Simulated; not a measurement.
# CH4FNSi at 4 levels of theory: results, times and hardware

CH4FNSi (SMILES C=[NH+][SiH]F) has 8 atoms, and is taken here with a charge of +1 and with spin multiplicity 2. A run at the CCSD(T)/def2-SVP level (80 basis functions) finished in 4.8 s, on 2 threads of an Intel Xeon 6975P-C (Granite Rapids). Every run below took under ten seconds.

Neighbour distances include: Si–F 1.60 Å, Si–N 1.87 Å, C–N 1.28 Å, Si–H 1.49 Å. Single points, run with an electronic-structure code. Settings: unrestricted. Each one ran with 2 threads of an Intel Xeon 6975P-C (Granite Rapids).
- PBE0 (def2-TZVPD, 193 functions; also forces): 3.6 s; energy −484.10277 hartree
- MP2 (def2-TZVPP, 191 functions; 8 frozen orbitals): 4.2 s; energy −483.59172 hartree, correlation energy −0.69156 hartree
- CCSD(T) (def2-SVP, 80 functions; 8 frozen orbitals): 4.8 s; energy −483.14813 hartree, correlation energy −0.59652 hartree

No ratio to PBE0/def2-TZVPD is drawn for MP2/def2-TZVPP or CCSD(T)/def2-SVP, since the runs differ in settings.

Another geometry was used too. Neighbour distances include: Si–F 1.58 Å, Si–N 1.71 Å, C–N 1.34 Å, Si–H 1.43 Å. Single point, computed with an electronic-structure code. Settings: def2-SVP (80 functions); unrestricted; no search from other starts. r²SCAN-D4 took 0.96 s on 2 threads of an Intel Xeon 6975P-C (Granite Rapids). Result: energy −483.95483 hartree.

The CCSD(T)/def2-SVP run was launched with `dft run input.yaml --threads 2 --pin off --max-ram 4350MiB --events-out events.jsonl --progress --plain --runs-dir runs`.

Times are wall-clock times, each measured once on a shared host, where other jobs can slow it. The program was a development build of December 2026, and later builds may differ in speed. Unless noted, its times include a search for a lower state from other starts. The results hold for the settings shown, and need not be converged.
